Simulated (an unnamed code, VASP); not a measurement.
The cost of calculations on CuGaSe2

The system is a crystal of composition CuGaSe2. A relaxation of cell and atoms at the r²SCAN+rVV10 level (8 atoms, 6×4×4 k mesh) finished in 1.9 min in the unnamed code, on 4 threads of an AMD EPYC 7R43 (Zen 3).

Starting cell: 8 atoms, space group Pmmn, edges of 3.692, 5.221 and 7.363 Å, angles of 90°, 17.74 Å³ per atom. Relaxation of cell and atoms, computed with the unnamed code. Settings: plane waves to 500 eV with PAW; a 6×4×4 k mesh; no spin polarisation. r²SCAN+rVV10 took 1.9 min on 4 threads of an AMD EPYC 7R43 (Zen 3). Result: relaxed volume 17.98 Å³/atom, no gap.

The cell is the same as at the start above. Single point with forces and stress, run with VASP 6.6.1. Settings: plane waves to 600 eV with PAW (Cu, Ga_d, Se); a 6×4×4 k mesh; no spin polarisation; PBEsol. Result: no gap, pressure 0.3 GPa, largest force 0.019 eV/Å.

The r²SCAN+rVV10 run was launched with:
    dft run input.yaml --threads 4 --pin off --max-ram 4608MiB --backend cpu --events-out ev --progress --plain --runs-dir out

Times are wall-clock times, each measured once on a host shared with other jobs, which makes it rough. The unnamed code was a development build of December 2026, and later builds may differ in speed. The results hold for the settings shown, and need not be converged.
